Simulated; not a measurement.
# C4H9Ag at 4 levels of theory: results, times and hardware

C4H9Ag (SMILES CC(C)[CH2][Ag]) has 14 atoms, and is taken here as neutral and with spin multiplicity 1. A run at the CCSD(T)/def2-SVP level (132 basis functions) took 83 s, on 2 threads of an Intel Xeon at 2.5 GHz (Skylake/Cascade Lake).

Neighbour distances: Ag–C 2.11 Å, C–C 1.52 Å, C–H 1.10 to 1.11 Å. Single points, run with an electronic-structure code. Settings: core potential. Hardware for each run: 2 threads of an Intel Xeon at 2.5 GHz (Skylake/Cascade Lake).
- PBE0 (def2-SVPD, 186 functions; also forces): 14 s; energy −304.47108 hartree, HOMO–LUMO gap 4.21 eV, dipole 1.45 D
- MP2 (def2-TZVPP, 306 functions; 4 frozen orbitals): 26 s; energy −304.25607 hartree, correlation energy −1.41166 hartree
- CCSD(T) (def2-SVP, 132 functions; 4 frozen orbitals): 83 s; energy −303.65406 hartree, correlation energy −1.01223 hartree

No ratio to PBE0/def2-SVPD is drawn for MP2/def2-TZVPP or CCSD(T)/def2-SVP, since the runs differ in settings.

Another geometry was used too. Neighbour distances: Ag–C 2.18 Å, C–C 1.53 to 1.54 Å, C–H 1.09 to 1.10 Å. Single point, computed with an electronic-structure code. Settings: def2-SVP (132 functions); no search from other starts; core potential. r²SCAN-D4 took 4.2 s on 2 threads of an Intel Xeon at 2.5 GHz (Skylake/Cascade Lake). Result: energy −304.60943 hartree.

The CCSD(T)/def2-SVP run was launched with `dft run input.yaml --threads 2 --pin off --max-ram 4350MiB --events-out events.jsonl --progress --plain --runs-dir runs`.

Each time is the wall time of a single run on a host shared with other jobs, which makes it rough. The times of the program are those of a development build of December 2026. Unless noted, its times include a search for a lower state from other starts. The results hold for the settings shown, and need not be converged.
